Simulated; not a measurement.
# CH6Al2: results and run times by method

CH6Al2 has 9 atoms, and is taken here as neutral and with spin multiplicity 1. A run at the CCSD(T)/def2-TZVPP level (199 basis functions) needed 35 s, on 2 threads of an Arm Neoverse V2. Every run below took under a minute.

Neighbour distances: Al–Al 2.48 Å, Al–C 1.95 Å, Al–H 1.59 to 1.74 Å, C–H 1.09 Å. Single points, run with an electronic-structure code. Settings: def2-TZVPP (199 functions). Each one ran with 2 threads of an Arm Neoverse V2.
- PBE-D4: 2.2 s; energy −526.22301 hartree
- r²SCAN-D4: 5.0 s; energy −526.47474 hartree
- B3LYP-D4: 2.6 s; energy −526.62225 hartree
- PBE0-D4: 3.1 s; energy −526.27832 hartree, HOMO–LUMO gap 4.07 eV
- ωB97M-V: 11 s; energy −526.48340 hartree
- CCSD(T) (11 frozen orbitals): 35 s; energy −525.58871 hartree, correlation energy −0.41135 hartree

With matching settings and hardware, r²SCAN-D4 took about 2.3 times as long as PBE-D4, ωB97M-V about 4.9 times and CCSD(T) about 16 times.

The CCSD(T) run was launched with `dft run in.yaml --threads 2 --pin off --events-out ev --progress --plain --max-ram 4352MiB`.

Each time is the wall time of a single run on a shared host, where other jobs can slow it. The program was a development build of December 2026, and later builds may differ in speed. Unless noted, its times include a search for a lower state from other starts. The results hold for the settings shown, and need not be converged.
